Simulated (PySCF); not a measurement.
C4H9NO at 4 levels of theory: results, times and hardware

C4H9NO (SMILES CCC(=O)NC) has 15 atoms, and is taken here as neutral and with spin multiplicity 1. An NMR calculation at the PBE0/pcSseg-2 level (342 basis functions) took 58 s in PySCF, on 1 thread of an Arm Neoverse V1.

Neighbour distances include: C–O 1.21 Å, C–N 1.36 to 1.44 Å, C–C 1.51 to 1.52 Å, N–H 1.00 Å. NMR calculations, run with PySCF 2.14.0 (with in-house routines). Settings: pcSseg-2 (342 functions); density fitting. Each one ran with 1 thread of an Arm Neoverse V1.

Method   Mean C shielding (ppm)  Mean H shielding (ppm)  HOMO–LUMO gap (eV)  Wall time  Notes
KT3      124.8                   29.29                   5.24                75 s
B97-2    124.4                   29.34                   7.33                47 s
PBE0     124.6                   29.23                   7.60                58 s       also field gradients and fields on a grid
ωB97X-D  123.9                   29.35                   11.20               65 s

On like hardware and at like settings, ωB97X-D took about 0.87 times as long as KT3. A ratio under one can come from fewer iterations or a quieter host. No ratio to KT3 is drawn for PBE0, since the runs differ in settings.

Each time is the wall time of a single run on a host shared with other jobs, which makes it rough. The results hold for the settings shown, and need not be converged.
